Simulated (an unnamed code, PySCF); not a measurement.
# How long does CCSD(T) take for C4H7NO?

C4H7NO (SMILES C=C(C=N)OC) has 13 atoms, and is taken here as neutral and with spin multiplicity 1. A run at the CCSD(T)/def2-TZVPP level (284 basis functions) needed 6.1 min in the unnamed code, on 4 threads of an Arm Neoverse V1.

Neighbour distances include: C–O 1.37 to 1.42 Å, C–N 1.27 Å, C–C 1.33 to 1.47 Å, N–H 1.02 Å. Single points, computed with the unnamed code. Each one ran with 4 threads of an Arm Neoverse V1.

| Method | Basis | Energy (hartree) | Correlation energy (hartree) | HOMO–LUMO gap (eV) | Dipole (D) | Wall time | Notes |
| --- | --- | --- | --- | --- | --- | --- | --- |
| LDA | def2-TZVPP (284 functions) | −284.22799 | – | 3.65 | – | 1.6 s |  |
| BLYP-D4 | def2-TZVPP (284 functions) | −286.59303 | – | 3.86 | – | 2.4 s |  |
| B97M-V | def2-TZVPP (284 functions) | −286.64285 | – | 4.55 | – | 11 s |  |
| r²SCAN-D4 | def2-TZVPP (284 functions) | −286.50796 | – | 4.27 | 2.77 | 6.0 s | also forces |
| HSE06-D4 | def2-TZVPP (284 functions) | −286.32446 | – | 5.47 | – | 3.9 s |  |
| LC-ωPBE | def2-TZVPP (284 functions) | −286.47665 | – | 11.18 | – | 3.4 s |  |
| PBE0-D4 | def2-TZVPP (284 functions) | −286.34026 | – | 6.25 | – | 3.3 s |  |
| PBE-QIDH | def2-TZVPP (284 functions) | −286.28627 | – | – | – | 8.5 s | 6 frozen orbitals |
| MP2 | def2-QZVPP (552 functions) | −286.09122 | −1.16181 | – | – | 40 s | 6 frozen orbitals |
| RPA@PBE | def2-TZVPP (284 functions) | −286.59798 | −1.74529 | – | – | 7.5 s | 6 frozen orbitals |
| CCSD(T) | def2-TZVPP (284 functions) | −286.09133 | −1.17483 | – | – | 6.1 min | 6 frozen orbitals |

With matching settings and hardware, PBE-QIDH/def2-TZVPP took about 5.5 times as long as LDA/def2-TZVPP, RPA@PBE/def2-TZVPP about 4.8 times and CCSD(T)/def2-TZVPP about 240 times. No ratio to LDA/def2-TZVPP is drawn for r²SCAN-D4/def2-TZVPP or MP2/def2-QZVPP, since the runs differ in settings.

Another geometry was used too. Neighbour distances include: C–O 1.36 to 1.41 Å, C–N 1.26 Å, C–C 1.34 to 1.48 Å, N–H 1.02 Å. TDDFT calculations with polarisability and fields on a grid, run with PySCF 2.14.0 (with in-house routines). Settings: density fitting. Each one ran with 1 thread of an Intel Xeon Platinum 8375C (Ice Lake).

| Method | Basis | Lowest singlet excitation (eV) | HOMO–LUMO gap (eV) | Notes |
| --- | --- | --- | --- | --- |
| OPBE | ANO-RCC-VDZP (119 functions) | 4.40 | 4.02 | 1 singlet and 2 triplets; Tamm–Dancoff |
| PBE0 | def2-SVPD (179 functions) | 4.63 | 6.09 | 6 singlets and 2 triplets |

Each time is the wall time of a single run on a host shared with other jobs, which makes it rough. The unnamed code was a development build of December 2026, and later builds may differ in speed. Unless noted, its times include a search for a lower state from other starts. The results hold for the settings shown, and need not be converged.
